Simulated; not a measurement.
# The cost of calculations on C2H4B

C2H4B has 7 atoms, and is taken here as neutral and with spin multiplicity 2. A run at the CCSD(T)/def2-TZVPP level (149 basis functions) finished in 47 s, on 2 threads of an Arm Neoverse V1.

Neighbour distances: C–C 1.44 Å, B–C 1.35 Å, C–H 1.10 Å, B–H 1.17 Å. Single points, run with an electronic-structure code. Settings: def2-TZVPP (149 functions); unrestricted. Hardware for each run: 2 threads of an Arm Neoverse V1.

| Method | Energy (hartree) | Correlation energy (hartree) | Wall time | Notes |
| --- | --- | --- | --- | --- |
| PBE-D4 | −103.22940 | – | 8.5 s |  |
| r²SCAN-D4 | −103.31474 | – | 17 s |  |
| B3LYP-D4 | −103.39933 | – | 8.0 s |  |
| PBE0-D4 | −103.24614 | – | 7.0 s |  |
| ωB97M-V | −103.32296 | – | 27 s |  |
| CCSD(T) | −103.12904 | −0.44993 | 47 s | 3 frozen orbitals |

No ratio to PBE-D4 is drawn for the higher levels, because of different settings or searches for a lower state.

The CCSD(T) run was launched with `dft run in.yaml --threads 2 --pin off --events-out ev --progress --plain --max-ram 4352MiB`.

Each time is the wall time of a single run on a shared host, where other jobs can slow it. The program was a development build of December 2026, and later builds may differ in speed. Unless noted, its times include a search for a lower state from other starts. Results belong to these settings; their convergence is not shown here.
